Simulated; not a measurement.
# How long does CCSD(T) take for BGeH5O2?

BGeH5O2 (SMILES O[B](O)[GeH3]) has 9 atoms, and is taken here as neutral and with spin multiplicity 1. A run at the CCSD(T)/def2-SVP level (99 basis functions) took 8.1 s, on 2 threads of an Intel Xeon Platinum 8488C (Sapphire Rapids). Every run below took under ten seconds.

Neighbour distances: B–Ge 2.07 Å, B–O 1.36 Å, Ge–H 1.54 Å, O–H 0.96 to 0.97 Å. Single points, run with an electronic-structure code. Hardware for each run: 2 threads of an Intel Xeon Platinum 8488C (Sapphire Rapids).

| Method | Basis | Energy (hartree) | Correlation energy (hartree) | Wall time | Notes |
| --- | --- | --- | --- | --- | --- |
| MP2 | def2-TZVPP (211 functions) | −2253.70502 | −0.84291 | 4.8 s | 12 frozen orbitals |
| CCSD(T) | def2-SVP (99 functions) | −2253.11836 | −0.73674 | 8.1 s | 12 frozen orbitals |

No cost ratio is given, since the runs differ in settings.

Another geometry was used too. Neighbour distances: B–Ge 2.02 Å, B–O 1.35 Å, Ge–H 1.49 to 1.50 Å, O–H 0.96 Å. Single point, computed with an electronic-structure code. Settings: def2-SVP (99 functions); no search from other starts. r²SCAN-D4 took 2.1 s on 2 threads of an Intel Xeon Platinum 8488C (Sapphire Rapids). Result: energy −2254.89927 hartree, HOMO–LUMO gap 7.07 eV.

The CCSD(T)/def2-SVP run was launched with `dft run input.yaml --threads 2 --pin off --max-ram 4350MiB --events-out events.jsonl --progress --plain --runs-dir runs`.

Each time is the wall time of a single run on a shared host, where other jobs can slow it. The times of the program are those of a development build of December 2026. Unless noted, its times include a search for a lower state from other starts. The results hold for the settings shown, and need not be converged.
